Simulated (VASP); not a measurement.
# How long does r²SCAN take for BaTlO3?

The system is a crystal of composition BaTlO3. A relaxation of cell and atoms at the r²SCAN level (5 atoms, 5×5×5 k mesh) needed 5.1 min in VASP, with 1 MPI rank on an AMD EPYC (Zen 3).

Starting cell: 5 atoms, space group Pm-3m, edges of 4.350 Å, angles of 90°, 16.47 Å³ per atom. Relaxations of cell and atoms, run with VASP 6.6.1. Settings: a 5×5×5 k mesh; no spin polarisation.
- LDA (plane waves to 600 eV with PAW (Ba_sv, O, Tl_d)): 44 s with 1 MPI rank on an Intel Xeon Platinum 8375C (Ice Lake); relaxed volume 15.21 Å³/atom, no gap
- PBEsol (plane waves to 600 eV with PAW (Ba_sv, O, Tl_d)): 86 s with 1 MPI rank on an Intel Xeon Platinum 8481C (Sapphire Rapids); relaxed volume 15.76 Å³/atom, no gap
- r²SCAN (plane waves to 660 eV with PAW (Ba_sv, O, Tl_d)): 5.1 min with 1 MPI rank on an AMD EPYC (Zen 3); relaxed volume 15.92 Å³/atom, no gap

No ratio to LDA is drawn for r²SCAN, since the runs differ in hardware and settings. The time of r²SCAN includes a first relaxation with PBE, which took 44 s.

Each step of the r²SCAN run was launched with `mpirun -np 1 vasp_std > vasp.out`.

Each time is the wall time of a single run on a host shared with other jobs, which makes it rough. The results hold for the settings shown, and need not be converged.
